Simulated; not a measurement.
# How long does r²SCAN take for ZnSiH3O2?

ZnSiH3O2 has 7 atoms, and is taken here as neutral and with spin multiplicity 2. A run at the r²SCAN-D4/def2-SVP level (92 basis functions) finished in 1.8 s, on 2 threads of an Intel Xeon 6975P-C (Granite Rapids). Every run below took under ten seconds.

Neighbour distances: Si–O 1.51 to 1.60 Å, Zn–H 1.79 Å, Si–H 1.44 Å, O–H 0.96 Å. No bond of normal length joins SiH2O2 and ZnH, which come within 2.43 Å. Single points, computed with an electronic-structure code. Settings: unrestricted. Hardware for each run: 2 threads of an Intel Xeon 6975P-C (Granite Rapids).

| Method | Basis | Energy (hartree) | Wall time | Notes |
| --- | --- | --- | --- | --- |
| r²SCAN-D4 | def2-SVP (92 functions) | −2220.53519 | 1.8 s | no search from other starts |
| HF | STO-3G (40 functions) | −2192.38490 | 2.3 s |  |

No ratio is drawn from the two times, since the runs differ in settings. ⟨S²⟩ of the unrestricted determinant reaches 1.77, against 0.75 for a pure spin state.

The r²SCAN-D4/def2-SVP run was launched with `dft run input.yaml --threads 2 --pin off --max-ram 4350MiB --events-out events.jsonl --progress --plain --runs-dir runs`.

Times are wall-clock times, each measured once on a host shared with other jobs, which makes it rough. The program was a development build of December 2026, and later builds may differ in speed. Unless noted, its times include a search for a lower state from other starts. Results belong to these settings; their convergence is not shown here.
